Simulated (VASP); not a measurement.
Timings for VSiSeS: PBE and r²SCAN

The system is a slab of composition VSiSeS. A run at the r²SCAN-D3(BJ) level (4 atoms, 9×9×1 k mesh) finished in 21 min in VASP, with 1 MPI rank on an Intel Xeon.

Cell: 4 atoms, edges of 3.221, 3.221 and 20.357 Å, angles of 90°, 90° and 120°. Single points with forces, stress and populations, run with VASP 6.6.1. Settings: a 9×9×1 k mesh; spin-polarised. Hardware for each run: 1 MPI rank on an Intel Xeon.

Method         Basis                          Gap (eV)  Largest force (eV/Å)  Wall time  Notes
PBE-D3(BJ)     PAW (S, Se, Si, V_sv), 400 eV  none      0.274                 10 min     also fields on a grid
r²SCAN-D3(BJ)  PAW (S, Se, Si, V_sv), 440 eV  none      0.211                 21 min

No cost ratio is given, since the runs differ in settings. The time of r²SCAN-D3(BJ) includes a first step with PBE, which took 8.5 min.

Each step of the r²SCAN-D3(BJ) run was launched with:
    mpirun -np 1 vasp_std > vasp.out

Times are wall-clock times, each measured once on a shared host, where other jobs can slow it. The results hold for the settings shown, and need not be converged.
